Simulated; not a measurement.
# Timings for Li9: PBE, RPA@PBE and more

Li9 has 9 atoms, and is taken here as neutral and with spin multiplicity 2. A run at the RPA@PBE/def2-TZVP level (126 basis functions) finished in 4.0 s, on 4 threads of an Arm Neoverse V1, building on an earlier run.

Neighbour distances: Li–Li 2.54 to 2.94 Å. Single points, computed with an electronic-structure code. Settings: def2-TZVP (126 functions); unrestricted; no search from other starts; started from an earlier run. Hardware for each run: 4 threads of an Arm Neoverse V1.

| Method | Energy (hartree) | Correlation energy (hartree) | Wall time | Notes |
| --- | --- | --- | --- | --- |
| PBE | −67.47276 | – | 2.5 s |  |
| revPBE | −67.67641 | – | 2.5 s |  |
| r²SCAN | −67.62248 | – | 12 s |  |
| HF | −67.01019 | – | 2.7 s |  |
| B3LYP | −67.71217 | – | 3.2 s |  |
| BHLYP | −67.62009 | – | 6.0 s |  |
| HSE06 | −67.49859 | – | 3.3 s |  |
| PBE-QIDH | −67.51696 | – | 8.0 s | no frozen orbitals |
| MP2 | −67.39513 | −0.38494 | 2.9 s | no frozen orbitals |
| RPA@PBE | −67.82967 | −0.84840 | 4.0 s | no frozen orbitals |

No ratio to PBE is drawn for the higher levels, because of a start from an earlier run. ⟨S²⟩ of the unrestricted determinant reaches 1.23, against 0.75 for a pure spin state.

The RPA@PBE run was launched with `dft run in.yaml --threads 4 --pin off --events-out ev --progress --plain --max-ram 3916MiB`.

Times are wall-clock times, each measured once on a host shared with other jobs, which makes it rough. The program was a development build of December 2026, and later builds may differ in speed. The results hold for the settings shown, and need not be converged.
